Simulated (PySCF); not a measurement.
# How long does PBE0 take for C3H8B?

C3H8B (SMILES [BH3-]C(=C)C) has 12 atoms, and is taken here with a charge of −1 and with spin multiplicity 1. A TDDFT calculation at the PBE0/def2-SVPD level (144 basis functions) needed 9.2 s in PySCF, on 1 thread of an Arm Neoverse V1.

Neighbour distances: C–C 1.33 to 1.51 Å, B–C 1.63 Å, C–H 1.08 to 1.10 Å, B–H 1.22 to 1.23 Å. TDDFT calculations with polarisability, run with PySCF 2.14.0 (with in-house routines). Settings: def2-SVPD (144 functions); density fitting. Each one ran with 1 thread of an Arm Neoverse V1.

| Method | Lowest singlet excitation (eV) | HOMO–LUMO gap (eV) | Wall time | Notes |
| --- | --- | --- | --- | --- |
| OPBE | 5.34 | 5.33 | 7.7 s | 3 singlets and 2 triplets; continuum solvent, dimethylsulfoxide |
| PBE0 | 5.05 | 6.07 | 9.2 s | 6 singlets and 2 triplets |

No ratio is drawn from the two times, since the runs differ in settings.

Times are wall-clock times, each measured once on a host shared with other jobs, which makes it rough. Results belong to these settings; their convergence is not shown here.
